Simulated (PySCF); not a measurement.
The cost of calculations on C6H5NO

C6H5NO (SMILES C#Cc1ocnc1C) has 13 atoms, and is taken here as neutral and with spin multiplicity 1. An NMR calculation at the PBE0/pcSseg-1 level (161 basis functions) needed 32 s in PySCF, on 1 thread of an Arm Neoverse N1. Every run below took under five minutes.

Neighbour distances: C–O 1.33 to 1.36 Å, C–N 1.29 to 1.37 Å, C–C 1.20 to 1.48 Å, C–H 1.05 to 1.09 Å. NMR calculations, computed with PySCF 2.14.0 (with in-house routines). Settings: density fitting. Each run used 1 thread of an Arm Neoverse N1.

Method  Basis                         Mean C shielding (ppm)  Mean H shielding (ppm)  HOMO–LUMO gap (eV)  Wall time
PBE0    pcSseg-1 (161 functions)      80.9                    27.96                   5.74                32 s
ωB97X   ANO-RCC-VDZP (137 functions)  91.7                    28.09                   10.03               72 s

No ratio is drawn from the two times, since the runs differ in settings.

Each time is the wall time of a single run on a shared host, where other jobs can slow it. Results belong to these settings; their convergence is not shown here.
